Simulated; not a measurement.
# LiLaSe2 at 3 levels of theory: results, times and hardware

The system is a crystal of composition LiLaSe2. A run at the r²SCAN level (8 atoms, 6×6×2 k mesh) needed 15 s, on 2 threads of an Arm Neoverse V2.

Cell: 8 atoms, space group P4/nmm, edges of 4.244, 4.244 and 12.204 Å, angles of 90°, 27.47 Å³ per atom. Single points with forces and stress, run with an electronic-structure code. Settings: a 6×6×2 k mesh; no spin polarisation. Each one ran with 2 threads of an Arm Neoverse V2.
- PBE (plane waves to 420 eV with PAW; also bands on a path): 8.4 s; no gap, pressure 0.1 GPa, largest force 0.171 eV/Å
- r²SCAN (plane waves to 500 eV with PAW): 15 s; gap 0.14 eV, pressure 0.0 GPa, largest force 0.004 eV/Å

No ratio is drawn from the two times, since the runs differ in settings.

Starting cell: 8 atoms, space group P4/nmm, edges of 4.176, 4.176 and 12.007 Å, angles of 90°, 26.17 Å³ per atom. Relaxation of cell and atoms, run with an electronic-structure code. Settings: plane waves to 500 eV with PAW; a 6×6×2 k mesh; no spin polarisation. r²SCAN+rVV10 took 70 s on 4 threads of an Intel Xeon Platinum 8259CL (Cascade Lake). Result: relaxed volume 26.99 Å³/atom, gap 0.05 eV.

The r²SCAN run was launched with `dft run input.yaml --threads 2 --pin off --max-ram 3686MiB --backend cpu --events-out ev --progress --plain --runs-dir out`.

Each time is the wall time of a single run on a shared host, where other jobs can slow it. The program was a development build of December 2026, and later builds may differ in speed. Gaps are read on the k mesh, which can miss the band edges. The results hold for the settings shown, and need not be converged.
